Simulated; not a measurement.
# What PBE and r²SCAN cost for Ca7SnN6

The system is a periodic cell of composition Ca7SnN6. A run at the r²SCAN level (28 atoms, 5×5×5 k mesh) needed 5.7 min, on 2 threads of an Intel Xeon at 2.5 GHz (Skylake/Cascade Lake). Every run below took under ten minutes.

Cell: 28 atoms, space group Ibam, edges of 9.278 Å, angles of 139.8°, 100.6° and 93°, 17.25 Å³ per atom. Single points with forces, stress, populations and field gradients, run with an electronic-structure code. Settings: a 5×5×5 k mesh; no spin polarisation. Each run used 2 threads of an Intel Xeon at 2.5 GHz (Skylake/Cascade Lake).
- PBE (plane waves to 420 eV with PAW; also fields on a grid): 2.9 min; gap 1.12 eV, pressure −0.2 GPa, largest force 0.016 eV/Å
- r²SCAN (plane waves to 500 eV with PAW): 5.7 min; gap 1.48 eV, pressure −2.0 GPa, largest force 0.243 eV/Å

No cost ratio is given, since the runs differ in settings.

The r²SCAN run was launched with `dft run input.yaml --threads 2 --pin off --max-ram 5120MiB --backend cpu --events-out ev --progress --plain --runs-dir out`.

Times are wall-clock times, each measured once on a host shared with other jobs, which makes it rough. The program was a development build of December 2026, and later builds may differ in speed. Gaps are read on the k mesh, which can miss the band edges. Results belong to these settings; their convergence is not shown here.
